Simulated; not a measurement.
# C7H5Cl: results and run times by method

C7H5Cl (SMILES C#CC1=CC=CC1Cl) has 13 atoms, and is taken here as neutral and with spin multiplicity 1. A run at the r²SCAN-D4/def2-SVP level (141 basis functions) finished in 2.9 s, on 2 threads of an Arm Neoverse V2.

Neighbour distances: C–Cl 1.79 Å, C–C 1.20 to 1.51 Å, C–H 1.05 to 1.09 Å. Single points, run with an electronic-structure code. Each one ran with 2 threads of an Arm Neoverse V2.

| Method | Basis | Energy (hartree) | HOMO–LUMO gap (eV) | Wall time | Notes |
| --- | --- | --- | --- | --- | --- |
| r²SCAN-D4 | def2-SVP (141 functions) | −729.31148 | 2.96 | 2.9 s | no search from other starts |
| HF | STO-3G (49 functions) | −719.18067 | – | 0.28 s |  |

No cost ratio is given, since the runs differ in settings.

The r²SCAN-D4/def2-SVP run was launched with `dft run input.yaml --threads 2 --pin off --max-ram 5220MiB --events-out events.jsonl --progress --plain --runs-dir runs`.

Each time is the wall time of a single run on a host shared with other jobs, which makes it rough. The times of the program are those of a development build of December 2026. Unless noted, its times include a search for a lower state from other starts. The results hold for the settings shown, and need not be converged.
